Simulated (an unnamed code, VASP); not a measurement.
# The cost of calculations on WAsN3

The system is a crystal of composition WAsN3. A relaxation of cell and atoms at the r²SCAN+rVV10 level (10 atoms, 6×6×4 k mesh) finished in 24 s in the unnamed code, on 4 threads of an Intel Xeon Platinum 8488C (Sapphire Rapids).

Starting cell: 10 atoms, space group P6_3/mmc, edges of 4.782, 4.782 and 5.766 Å, angles of 90°, 90° and 120°, 11.42 Å³ per atom. Relaxation of cell and atoms, computed with the unnamed code. Settings: plane waves to 500 eV with PAW; a 6×6×4 k mesh; no spin polarisation. r²SCAN+rVV10 took 24 s on 4 threads of an Intel Xeon Platinum 8488C (Sapphire Rapids). Result: relaxed volume 11.80 Å³/atom, no gap.

The cell is the same as at the start above. Single point with forces, stress and fields on a grid, run with VASP 6.6.1. Settings: plane waves to 600 eV with PAW (As, N, W_sv); a 6×6×6 k mesh; no spin polarisation; PBEsol. Result: no gap, pressure 0.7 GPa, largest force 0.105 eV/Å.

The r²SCAN+rVV10 run was launched with `dft run input.yaml --threads 4 --pin off --max-ram 4608MiB --backend cpu --events-out ev --progress --plain --runs-dir out`.

Each time is the wall time of a single run on a shared host, where other jobs can slow it. The unnamed code was a development build of December 2026, and later builds may differ in speed. The results hold for the settings shown, and need not be converged.
